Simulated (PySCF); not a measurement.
# The cost of calculations on NbNH3Cl5

NbNH3Cl5 has 10 atoms, and is taken here as neutral and with spin multiplicity 1. A run at the CCSD(T)/def2-SVP level (150 basis functions) needed 3.5 min in PySCF, on 8 threads of an Arm Neoverse V2. Every run below took under five minutes.

Neighbour distances: Nb–Cl 2.26 to 2.33 Å, Nb–N 2.34 Å, N–H 1.01 Å. Single points, computed with PySCF 2.14.0. Settings: density fitting; core potential. Each run used 8 threads of an Arm Neoverse V2.

| Method | Basis | Energy (hartree) | Correlation energy (hartree) | HOMO–LUMO gap (eV) | Dipole (D) | Wall time | Notes |
| --- | --- | --- | --- | --- | --- | --- | --- |
| PBE-D4 | def2-TZVPP (339 functions) | −2414.01232 | – | 2.71 | 3.98 | 44 s |  |
| SVWN5 | def2-TZVPP (339 functions) | −2407.03140 | – | 2.66 | 4.02 | 41 s |  |
| r²SCAN-D4 | def2-TZVPP (339 functions) | −2414.84203 | – | 3.01 | 4.10 | 80 s |  |
| B3LYP-D4 | def2-TZVPP (339 functions) | −2415.08403 | – | 4.19 | 4.04 | 65 s |  |
| PBE0-D4 | def2-TZVPP (339 functions) | −2414.14797 | – | 4.63 | 4.10 | 70 s |  |
| ωB97M-V | def2-TZVPP (339 functions) | −2414.73600 | – | 8.75 | 4.06 | 75 s |  |
| B2PLYP | def2-TZVPP (339 functions) | −2414.19402 | – | – | – | 29 s | 26 frozen orbitals |
| MP2 | def2-TZVPP (339 functions) | −2412.12534 | −1.67616 | – | – | 14 s | 26 frozen orbitals |
| CCSD(T) | def2-SVP (150 functions) | −2410.86724 | −1.29060 | – | – | 3.5 min | 26 frozen orbitals |

At the same numerical settings on the same kind of machine, B2PLYP/def2-TZVPP took about 0.39 times as long as ωB97M-V/def2-TZVPP. A ratio under one can come from fewer iterations or a quieter host. No ratio to ωB97M-V/def2-TZVPP is drawn for MP2/def2-TZVPP or CCSD(T)/def2-SVP, because of different settings or possibly different loads on the hosts.

The CCSD(T)/def2-SVP run was launched with `python input.py`.

Times are wall-clock times, each measured once on a shared host, where other jobs can slow it. Results belong to these settings; their convergence is not shown here.
